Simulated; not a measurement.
# How long does CCSD(T) take for HgF2?

HgF2 has 3 atoms, and is taken here as neutral and with spin multiplicity 5, which need not be its ground state. A run at the CCSD(T)/def2-TZVPP level (121 basis functions) took 2.1 min, on 2 threads of an AMD EPYC 7571, building on an earlier run.

No bond of normal length joins Hg, F and F, which come within 3.00 Å. Single points, run with an electronic-structure code. Settings: unrestricted; no search from other starts; core potential; started from an earlier run. Each one ran with 2 threads of an AMD EPYC 7571.

| Method | Basis | Energy (hartree) | Correlation energy (hartree) | Wall time | Notes |
| --- | --- | --- | --- | --- | --- |
| BLYP-D4 | def2-TZVP (105 functions) | −352.83324 | – | 11 s |  |
| PBE-D4 | def2-TZVP (105 functions) | −352.70545 | – | 11 s |  |
| r²SCAN-D4 | def2-TZVP (105 functions) | −352.85661 | – | 28 s |  |
| LC-ωPBE | def2-TZVP (105 functions) | −352.78594 | – | 14 s |  |
| r²SCANh-D4 | def2-TZVP (105 functions) | −352.82986 | – | 32 s |  |
| ωB97M-V | def2-TZVP (105 functions) | −352.74264 | – | 60 s |  |
| MP2 | def2-TZVP (105 functions) | −352.02680 | −0.78807 | 5.5 s | 2 frozen orbitals |
| RPA@PBE | def2-TZVP (105 functions) | −352.37510 | −1.17802 | 15 s | 2 frozen orbitals |
| CCSD(T) | def2-TZVPP (121 functions) | −352.24438 | −1.00556 | 2.1 min | 2 frozen orbitals |

No ratio to PBE-D4/def2-TZVP is drawn for the higher levels, because of different settings or a start from an earlier run.

The CCSD(T)/def2-TZVPP run was launched with `dft run in.yaml --threads 2 --pin off --events-out ev --progress --plain --max-ram 4352MiB`.

Times are wall-clock times, each measured once on a shared host, where other jobs can slow it. The program was a development build of December 2026, and later builds may differ in speed. Results belong to these settings; their convergence is not shown here.
